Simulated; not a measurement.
C2H8MoN2O: results and run times by method

C2H8MoN2O (SMILES C[O][Mo]([CH3])(=[NH])=[NH]) has 14 atoms, and is taken here as neutral and with spin multiplicity 3, which need not be its ground state. A run at the CCSD(T)/def2-SVP level (141 basis functions) needed 11 min, on 2 threads of an Intel Xeon at 2.5 GHz (Skylake/Cascade Lake).

Neighbour distances include: Mo–O 1.88 Å, Mo–N 1.74 to 1.92 Å, Mo–C 2.10 Å, C–O 1.39 Å. Single points, run with an electronic-structure code. Settings: unrestricted; core potential. Each one ran with 2 threads of an Intel Xeon at 2.5 GHz (Skylake/Cascade Lake).

Method   Basis                       Energy (hartree)  Correlation energy (hartree)  Wall time  Notes
MP2      def2-TZVPP (323 functions)  −333.26017        −1.51628                      4.0 min    5 frozen orbitals
CCSD(T)  def2-SVP (141 functions)    −332.64433        −1.24480                      11 min     5 frozen orbitals

No ratio is drawn from the two times, since the runs differ in settings. ⟨S²⟩ of the unrestricted determinant reaches 2.24, against 2.00 for a pure spin state.

Another geometry was used too. Neighbour distances include: Mo–O 1.86 Å, Mo–N 1.72 Å, Mo–C 2.11 Å, C–O 1.39 Å. Single point, computed with an electronic-structure code. Settings: def2-SVPD (201 functions); unrestricted; core potential. PBE0 took 62 s on 2 threads of an Intel Xeon at 2.5 GHz (Skylake/Cascade Lake). Result: energy −333.36495 hartree.

Another geometry was used too. Neighbour distances include: Mo–O 1.76 Å, Mo–N 1.76 to 1.80 Å, Mo–C 2.22 Å, C–O 1.38 Å. Single point, computed with an electronic-structure code. Settings: def2-SVP (141 functions); unrestricted; no search from other starts; core potential. r²SCAN-D4 took 14 s on 2 threads of an Intel Xeon at 2.5 GHz (Skylake/Cascade Lake). Result: energy −333.57891 hartree.

The CCSD(T)/def2-SVP run was launched with:
    dft run input.yaml --threads 2 --pin off --max-ram 6090MiB --events-out events.jsonl --progress --plain --runs-dir runs

Each time is the wall time of a single run on a shared host, where other jobs can slow it. The times of the program are those of a development build of December 2026. Unless noted, its times include a search for a lower state from other starts. Results belong to these settings; their convergence is not shown here.
